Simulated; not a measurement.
# GeSiH5TeF: results and run times by method

GeSiH5TeF (SMILES [F][GeH2][Te][SiH3]) has 9 atoms, and is taken here as neutral and with spin multiplicity 1. A run at the r²SCAN-D4/def2-SVP level (115 basis functions) finished in 1.2 s, on 2 threads of an Intel Xeon 6975P-C (Granite Rapids). Every run below took under ten seconds.

Neighbour distances include: Ge–Te 2.50 Å, Si–Te 2.52 Å, Ge–F 1.78 Å, Ge–H 1.52 Å. Single points, computed with an electronic-structure code. Each one ran with 2 threads of an Intel Xeon 6975P-C (Granite Rapids).

| Method | Basis | Energy (hartree) | HOMO–LUMO gap (eV) | Wall time | Notes |
| --- | --- | --- | --- | --- | --- |
| r²SCAN-D4 | def2-SVP (115 functions) | −2737.01998 | 4.44 | 1.2 s | no search from other starts; core potential |
| HF | STO-3G (64 functions) | −8985.51790 | – | 0.44 s |  |

No ratio is drawn from the two times, since the runs differ in settings.

The r²SCAN-D4/def2-SVP run was launched with `dft run input.yaml --threads 2 --pin off --max-ram 4350MiB --events-out events.jsonl --progress --plain --runs-dir runs`.

Times are wall-clock times, each measured once on a host shared with other jobs, which makes it rough. The times of the program are those of a development build of December 2026. Unless noted, its times include a search for a lower state from other starts. The results hold for the settings shown, and need not be converged.
